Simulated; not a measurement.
# Timings for InSi46C48: r²SCAN and HSE06

The system is a supercell of composition InSi46C48 with a charge of −2 per cell. A run at the HSE06 level (95 atoms, 1×1×1 shifted k mesh) needed 22 s, on one NVIDIA H100 GPU and 4 threads of an AMD EPYC 7R13 (Zen 3).

Cell: 95 atoms, edges of 10.718, 10.718 and 10.129 Å, angles of 90°, 90° and 120°, 10.61 Å³ per atom. Single points with forces, computed with an electronic-structure code. Settings: a 1×1×1 shifted k mesh; spin-polarised; total moment held. Each one ran with one NVIDIA H100 GPU and 4 threads of an AMD EPYC 7R13 (Zen 3).
- r²SCAN (plane waves to 500 eV with PAW (an earlier set)): 3.2 s; gap 0.79 eV, largest force 0.269 eV/Å, net moment 1.00 μB
- HSE06 (plane waves to 420 eV with PAW (an earlier set)): 22 s; largest force 0.293 eV/Å

No ratio is drawn from the two times, since the runs differ in settings. At one k point in this cell, the results of HSE06 may be off.

Each time is the wall time of a single run on a host shared with other jobs, which makes it rough. Other jobs may have used the GPU too. The program was a development build of December 2026, and later builds may differ in speed. With spin, its times can include a search for a lower state. Gaps lie between the cell's highest filled and lowest empty level on the k mesh. The results hold for the settings shown, and need not be converged.
